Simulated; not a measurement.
# C11H21CuS at 2 levels of theory: results, times and hardware

C11H21CuS has 34 atoms, and is taken here with a charge of +1 and with spin multiplicity 2. A run at the PBE0-D4/def2-SVP level (308 basis functions) finished in 10 s, on 4 threads of an AMD EPYC 9R45 (Zen 5). Every run below took under a minute.

Neighbour distances: Cu–S 2.12 Å, C–S 1.84 Å, C–C 1.34 to 1.54 Å, C–H 1.10 to 1.12 Å. Single points, computed with an electronic-structure code. Settings: def2-SVP (308 functions); unrestricted; no search from other starts. Each one ran with 4 threads of an AMD EPYC 9R45 (Zen 5).

| Method | Energy (hartree) | Wall time | Notes |
| --- | --- | --- | --- |
| PBE-D4 | −2468.58921 | 5.5 s | started from an earlier run |
| PBE0-D4 | −2468.69469 | 10 s |  |

No cost ratio is given, since the runs differ in settings.

The PBE0-D4 run was launched with `dft run in.yaml --threads 4 --pin off --events-out ev --progress --plain --max-ram 6963MiB`.

Each time is the wall time of a single run on a shared host, where other jobs can slow it. The times of the program are those of a development build of December 2026. The results hold for the settings shown, and need not be converged.
